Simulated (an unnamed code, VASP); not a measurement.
# How long does HSE06 take for In15AlP15?

The system is a supercell of composition In15AlP15 with a charge of +3 per cell. A run at the HSE06 level (31 atoms, 1×1×1 shifted k mesh) took 53 min in VASP, with 1 MPI rank on an Intel Xeon Platinum 8259CL (Cascade Lake).

Cell: 31 atoms, edges of 10.233 Å, angles of 109.5°, 26.61 Å³ per atom. Single points with forces and stress, computed with VASP 6.6.1. Settings: plane waves to 400 eV with PAW (Al, In_d, P); a 1×1×1 shifted k mesh; no spin polarisation.
- LDA (symmetry off): 3.1 min with 1 MPI rank on an AMD EPYC (Zen 5); largest force 0.196 eV/Å
- PBE (symmetry off): 3.7 min with 1 MPI rank on an AMD EPYC (Zen 5); largest force 0.023 eV/Å
- HSE06 (PRECFOCK = Fast): 53 min with 1 MPI rank on an Intel Xeon Platinum 8259CL (Cascade Lake); largest force 0.135 eV/Å

No ratio to PBE is drawn for HSE06, since the runs differ in hardware and settings. The time of HSE06 includes a first step with PBE, which took 6.5 min.

The cell is the same as above. Single points with forces, computed with the unnamed code. Settings: no spin polarisation. Each one ran with 8 threads of an Arm Neoverse V2.
- PBE (plane waves to 420 eV with PAW (an earlier set); 2×2×2 shifted mesh): gap 1.51 eV, largest force 0.064 eV/Å
- r²SCAN (plane waves to 500 eV with PAW (an earlier set); 1×1×1 shifted mesh): gap 1.66 eV, largest force 0.079 eV/Å

Each step of the HSE06 run was launched with `mpirun -np 1 vasp_std > vasp.out`.

Times are wall-clock times, each measured once on a shared host, where other jobs can slow it. Gaps lie between the cell's highest filled and lowest empty level on the k mesh. The 1×1×1 mesh is coarse, and a denser one would cost more. Results belong to these settings; their convergence is not shown here.
